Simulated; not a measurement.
# What PBE and CCSD(T) cost for BSiHOF

BSiHOF has 5 atoms, and is taken here with a charge of −1 and with spin multiplicity 1. A run at the CCSD(T)/def2-TZVPPD level (182 basis functions) finished in 50 s, on 2 threads of an Arm Neoverse V1.

Neighbour distances: Si–O 1.56 Å, B–Si 2.06 Å, B–F 1.36 Å, B–H 1.23 Å. Single points, run with an electronic-structure code. Settings: def2-TZVPPD (182 functions). Each one ran with 2 threads of an Arm Neoverse V1.
- PBE-D4: 2.3 s; energy −489.81851 hartree
- r²SCAN-D4: 3.4 s; energy −490.04753 hartree
- B3LYP-D4: 2.8 s; energy −490.20427 hartree
- PBE0-D4: 2.4 s; energy −489.83485 hartree, HOMO–LUMO gap 2.96 eV
- ωB97M-V: 9.0 s; energy −490.09594 hartree
- CCSD(T) (8 frozen orbitals): 50 s; energy −489.38108 hartree, correlation energy −0.75459 hartree

With matching settings and hardware, r²SCAN-D4 took about 1.5 times as long as PBE-D4, ωB97M-V about 4.0 times and CCSD(T) about 22 times. The highest filled level lies above zero in at least one run, where the extra charge is then held only by the finite basis.

The CCSD(T) run was launched with `dft run in.yaml --threads 2 --pin off --events-out ev --progress --plain --max-ram 4352MiB`.

Each time is the wall time of a single run on a shared host, where other jobs can slow it. The program was a development build of December 2026, and later builds may differ in speed. Unless noted, its times include a search for a lower state from other starts. Results belong to these settings; their convergence is not shown here.
